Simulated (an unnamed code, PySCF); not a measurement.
# Timings for C6H4BrFO: r²SCAN, CCSD(T) and more

C6H4BrFO (SMILES Oc1ccc(F)cc1Br) has 13 atoms, and is taken here as neutral and with spin multiplicity 1. A run at the CCSD(T)/def2-SVP level (164 basis functions) took 2.1 min in the unnamed code, on 2 threads of an Intel Xeon at 2.7 GHz.

Neighbour distances include: C–Br 1.90 Å, C–F 1.34 Å, C–O 1.35 Å, C–C 1.39 to 1.41 Å. Single points, run with the unnamed code. Each run used 2 threads of an Intel Xeon at 2.7 GHz.

| Method | Basis | Energy (hartree) | Correlation energy (hartree) | Wall time | Notes |
| --- | --- | --- | --- | --- | --- |
| MP2 | def2-TZVPP (352 functions) | −2978.09720 | −1.69724 | 33 s | 17 frozen orbitals |
| CCSD(T) | def2-SVP (164 functions) | −2977.06637 | −1.45143 | 2.1 min | 17 frozen orbitals |

No cost ratio is given, since the runs differ in settings.

Another geometry was used too. Neighbour distances include: C–Br 1.88 Å, C–F 1.33 Å, C–O 1.34 Å, C–C 1.39 to 1.40 Å. Single point, run with PySCF 2.14.0 (with in-house routines). Settings: def2-SVPD (239 functions); density fitting; continuum solvent, chloroform; B3LYP. Result: energy −2979.71056 hartree, HOMO–LUMO gap 5.40 eV, dipole 3.58 D.

Another geometry was used too. Neighbour distances include: C–Br 1.91 Å, C–F 1.35 Å, C–O 1.34 Å, C–C 1.38 to 1.40 Å. Single point, computed with the unnamed code. Settings: def2-SVP (164 functions); no search from other starts. r²SCAN-D4 took 3.3 s on 2 threads of an Intel Xeon at 2.7 GHz. Result: energy −2979.43693 hartree.

The CCSD(T)/def2-SVP run was launched with `dft run input.yaml --threads 2 --pin off --max-ram 5220MiB --events-out events.jsonl --progress --plain --runs-dir runs`.

Each time is the wall time of a single run on a shared host, where other jobs can slow it. The times of the unnamed code are those of a development build of December 2026. Unless noted, its times include a search for a lower state from other starts. The results hold for the settings shown, and need not be converged.
